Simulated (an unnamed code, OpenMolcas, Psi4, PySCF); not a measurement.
# What PBE and CCSD(T) cost for CH4O2

CH4O2 has 7 atoms, and is taken here with a charge of +1 and with spin multiplicity 2. A run at the CCSD(T)/def2-TZVPP level (149 basis functions) finished in 57 s in the unnamed code, on 4 threads of an Arm Neoverse V1. Every run below took under five minutes.

Neighbour distances: C–O 1.40 Å, O–H 0.96 Å, C–H 1.09 to 1.10 Å. Single points, computed with the unnamed code. Settings: unrestricted. Hardware for each run: 4 threads of an Arm Neoverse V1.

| Method | Basis | Energy (hartree) | Correlation energy (hartree) | Wall time | Notes |
| --- | --- | --- | --- | --- | --- |
| PBE-D4 | def2-TZVPP (149 functions) | −190.42539 | – | 4.6 s |  |
| r²SCAN-D4 | def2-TZVPP (149 functions) | −190.53002 | – | 9.0 s |  |
| B3LYP-D4 | def2-TZVPP (149 functions) | −190.62764 | – | 6.5 s |  |
| PBE0-D4 | def2-TZVPP (149 functions) | −190.41464 | – | 7.5 s |  |
| ωB97M-V | def2-TZVPP (149 functions) | −190.54388 | – | 25 s |  |
| B2PLYP | def2-TZVPP (149 functions) | −190.47718 | – | 7.0 s | 3 frozen orbitals |
| MP2 | def2-QZVPP (291 functions) | −190.26910 | −0.64335 | 25 s | 3 frozen orbitals |
| CCSD(T) | def2-TZVPP (149 functions) | −190.26878 | −0.65187 | 57 s | 3 frozen orbitals |

No ratio to PBE-D4/def2-TZVPP is drawn for the higher levels, because of different settings or searches for a lower state.

Another geometry was used too. Neighbour distances: C–O 1.40 Å, O–H 0.96 Å, C–H 1.09 Å. Single points, computed with Psi4 1.11. Settings: aug-cc-pVDZ (105 functions); unrestricted.

| Method | Energy (hartree) | Correlation energy (hartree) | Notes |
| --- | --- | --- | --- |
| BLYP | −190.54776 | – | also forces |
| M06-L | −190.56024 | – | also forces |
| HF | −189.49332 | – |  |
| B3LYP | −190.58174 | – | also forces |
| B2PLYP | −190.40952 | – | 3 frozen orbitals; density fitting for correlation |
| MP2 | −190.03891 | −0.54560 | 3 frozen orbitals |

Neighbour distances: C–O 1.40 Å, O–H 0.96 Å, C–H 1.09 to 1.10 Å. Single points, computed with PySCF 2.14.0. Settings: def2-TZVP (117 functions); unrestricted.

| Method | Energy (hartree) | Notes |
| --- | --- | --- |
| PBE | −190.41951 |  |
| r²SCAN | −190.52532 |  |
| PBE0 | −190.40850 |  |
| B2PLYP | −190.47393 | 3 frozen orbitals |

The geometry is the same as just above. Single points, computed with OpenMolcas 26.06. Settings: def2-TZVP (117 functions); unrestricted. Hardware for each run: 1 thread of an Arm Neoverse V2.

| Method | Energy (hartree) |
| --- | --- |
| PBE | −190.41951 |
| r²SCAN | −190.52531 |
| HF | −189.57373 |
| B3LYP | −190.62052 |

The CCSD(T)/def2-TZVPP run was launched with `dft run in.yaml --threads 4 --pin off --events-out ev --progress --plain --max-ram 10444MiB`.

Times are wall-clock times, each measured once on a host shared with other jobs, which makes it rough. The times of the unnamed code are those of a development build of December 2026. Unless noted, its times include a search for a lower state from other starts. The results hold for the settings shown, and need not be converged.
